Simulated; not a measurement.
How long does r²SCAN take for C5H5OPS?

C5H5OPS (SMILES Oc1ccpcc1S) has 13 atoms, and is taken here as neutral and with spin multiplicity 1. A run at the r²SCAN-D4/def2-SVP level (145 basis functions) took 3.6 s, on 2 threads of an Arm Neoverse V2. Every run below took under ten seconds.

Neighbour distances include: C–S 1.79 Å, C–P 1.73 Å, C–O 1.35 Å, C–C 1.38 to 1.40 Å. Single points, run with an electronic-structure code. Each one ran with 2 threads of an Arm Neoverse V2.

Method     Basis                     Energy (hartree)  HOMO–LUMO gap (eV)  Wall time  Notes
r²SCAN-D4  def2-SVP (145 functions)  −1007.67114       3.74                3.6 s      no search from other starts
HF         STO-3G (53 functions)     −993.82449        –                   0.34 s

No cost ratio is given, since the runs differ in settings.

The r²SCAN-D4/def2-SVP run was launched with:
    dft run input.yaml --threads 2 --pin off --max-ram 5220MiB --events-out events.jsonl --progress --plain --runs-dir runs

Each time is the wall time of a single run on a host shared with other jobs, which makes it rough. The times of the program are those of a development build of December 2026. Unless noted, its times include a search for a lower state from other starts. The results hold for the settings shown, and need not be converged.
